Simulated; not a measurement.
# What PBE and CCSD(T) cost for CP

CP has 2 atoms, and is taken here with a charge of +1 and with spin multiplicity 3, which need not be its ground state. A run at the CCSD(T)/def2-QZVPP level (127 basis functions) took 11 s, on 4 threads of an Arm Neoverse V1. Every run below took under a minute.

Neighbour distances: C–P 1.55 Å. Single points, run with an electronic-structure code.

| Method | Basis | Energy (hartree) | Correlation energy (hartree) | Wall time | Hardware | Notes |
| --- | --- | --- | --- | --- | --- | --- |
| PBE | 6-31G (22 functions) | −378.62284 | – | 0.48 s | 1 thread, AMD EPYC 7B13 (Zen 3) | unrestricted |
| r²SCAN | 6-31G (22 functions) | −378.77939 | – | 1.3 s | 1 thread, AMD EPYC 7B13 (Zen 3) | unrestricted |
| HF | 6-31G (22 functions) | −378.04505 | – | 0.21 s | 1 thread, AMD EPYC 7B13 (Zen 3) | unrestricted |
| B3LYP | 6-31G (22 functions) | −378.84324 | – | 0.48 s | 1 thread, AMD EPYC 7B13 (Zen 3) | unrestricted |
| HSE06 | 6-31G (22 functions) | −378.63634 | – | 0.66 s | 1 thread, AMD EPYC 7B13 (Zen 3) | unrestricted |
| PBE0 | 6-31G (22 functions) | −378.64477 | – | 0.42 s | 1 thread, AMD EPYC 7B13 (Zen 3) | unrestricted |
| PBE-QIDH | 6-31G (22 functions) | −378.49957 | – | 0.48 s | 1 thread, AMD EPYC 7B13 (Zen 3) | 6 frozen orbitals; unrestricted |
| MP2 | 6-31G* (34 functions) | −378.26061 | −0.15529 | 0.69 s | 1 thread, AMD EPYC 7B13 (Zen 3) | no frozen orbitals; unrestricted |
| RPA@PBE | 6-31G (22 functions) | −378.22149 | −0.21160 | 0.79 s | 1 thread, AMD EPYC 7B13 (Zen 3) | 6 frozen orbitals; unrestricted |
| CCSD(T) | 6-31G (22 functions) | −378.16409 | −0.11904 | 1.0 s | 1 thread, AMD EPYC 7B13 (Zen 3) | 6 frozen orbitals; unrestricted |
| CCSD(T) | def2-QZVPP (127 functions) | −378.40298 | −0.24376 | 11 s | 4 threads, Arm Neoverse V1 | 6 frozen orbitals; unrestricted |
| CCSDT | 6-31G (22 functions) | −378.16540 | −0.14115 | 2.0 s | 1 thread, AMD EPYC 7B13 (Zen 3) | 6 frozen orbitals; restricted open-shell |
| CCSDT(Q) | 6-31G (22 functions) | −378.16617 | −0.12112 | 3.4 s | 1 thread, AMD EPYC 7B13 (Zen 3) | 6 frozen orbitals; unrestricted |
| CCSDTQ | 6-31G (22 functions) | −378.16645 | −0.12140 | 25 s | 1 thread, AMD EPYC 7B13 (Zen 3) | 6 frozen orbitals; unrestricted |
| full CI | 6-31G (22 functions) | −378.16656 | – | 4.9 s | 1 thread, AMD EPYC 7B13 (Zen 3) | 6 frozen orbitals; restricted open-shell |

No ratio to PBE/6-31G is drawn for the higher levels, because of different hardware or settings or searches for a lower state. ⟨S²⟩ of the unrestricted determinant reaches 2.43, against 2.00 for a pure spin state. CCSDTQ/6-31G lies 2.36 millihartree below CCSD(T)/6-31G. The T1 diagnostic reaches 0.090, so coupled cluster is less dependable here than usual.

The CCSD(T)/def2-QZVPP run was launched with `dft run in.yaml --threads 4 --pin off --events-out ev --progress --plain --max-ram 9574MiB`.

Each time is the wall time of a single run on a shared host, where other jobs can slow it. The times of the program are those of a development build of December 2026. Unless noted, its times include a search for a lower state from other starts. Results belong to these settings; their convergence is not shown here.
